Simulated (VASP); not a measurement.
# Timings for MnPbO3: PBE and r²SCAN

The system is a crystal of composition MnPbO3. A run at the r²SCAN level (5 atoms, 12×12×12 k mesh) finished in 18 min in VASP, with 1 MPI rank on an Intel Xeon.

Cell: 5 atoms, space group Pm-3m, edges of 3.915 Å, angles of 90°, 12.00 Å³ per atom. Single points with populations, run with VASP 6.6.1. Settings: spin-polarised.

| Method | Basis | k mesh | Gap (eV) | Pressure (GPa) | Net moment (μB) | Wall time | Hardware | Notes |
| --- | --- | --- | --- | --- | --- | --- | --- | --- |
| PBE+U | PAW (Mn_pv, O, Pb_d), 600 eV | 6×6×6 | none | −0.2 | 3.03 | 88 s | 1 MPI rank, Intel Xeon Platinum 8375C (Ice Lake) | U = 3.9 eV on Mn |
| r²SCAN | PAW (Mn_pv, O, Pb_d), 660 eV | 12×12×12 | none | −9.1 | 3.00 | 18 min | 1 MPI rank, Intel Xeon | also fields on a grid |

No cost ratio is given, since the runs differ in hardware and settings. The time of r²SCAN includes a first step with PBE, which took 5.2 min.

Each step of the r²SCAN run was launched with `mpirun -np 1 vasp_std > vasp.out`.

Times are wall-clock times, each measured once on a host shared with other jobs, which makes it rough. The results hold for the settings shown, and need not be converged.
